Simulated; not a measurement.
# CH3GeI: results and run times by method

CH3GeI (SMILES [CH2]1[GeH-][I+]1) has 6 atoms, and is taken here as neutral and with spin multiplicity 1. A run at the CCSD(T)/def2-TZVP level (147 basis functions) took 1.9 min, on 1 thread of an Arm Neoverse V1. Every run below took under five minutes.

Neighbour distances include: Ge–I 2.76 Å, C–I 2.18 Å, Ge–C 2.04 Å, Ge–H 1.62 Å. Single points, computed with an electronic-structure code. Each run used 1 thread of an Arm Neoverse V1.

| Method | Basis | Energy (hartree) | Wall time | Notes |
| --- | --- | --- | --- | --- |
| r²SCAN-D4 | def2-SVP (87 functions) | −2414.36740 | 2.9 s | no search from other starts; core potential |
| HF | STO-3G (53 functions) | −8941.53784 | 0.73 s |  |

No ratio is drawn from the two times, since the runs differ in settings.

Another geometry was used too. Neighbour distances include: Ge–I 2.85 Å, C–I 2.21 Å, Ge–C 2.02 Å, Ge–H 1.59 Å. Single point, run with an electronic-structure code. Settings: def2-TZVP (147 functions); core potential. CCSD(T) (14 frozen orbitals) took 1.9 min on 1 thread of an Arm Neoverse V1. Result: energy −2412.53501 hartree, correlation energy −0.91991 hartree.

The CCSD(T)/def2-TZVP run was launched with `dft run input.yaml --threads 1 --pin off --max-ram 2610MiB --events-out events.jsonl --progress --plain --runs-dir runs`.

Each time is the wall time of a single run on a host shared with other jobs, which makes it rough. The program was a development build of December 2026, and later builds may differ in speed. Unless noted, its times include a search for a lower state from other starts. The results hold for the settings shown, and need not be converged.
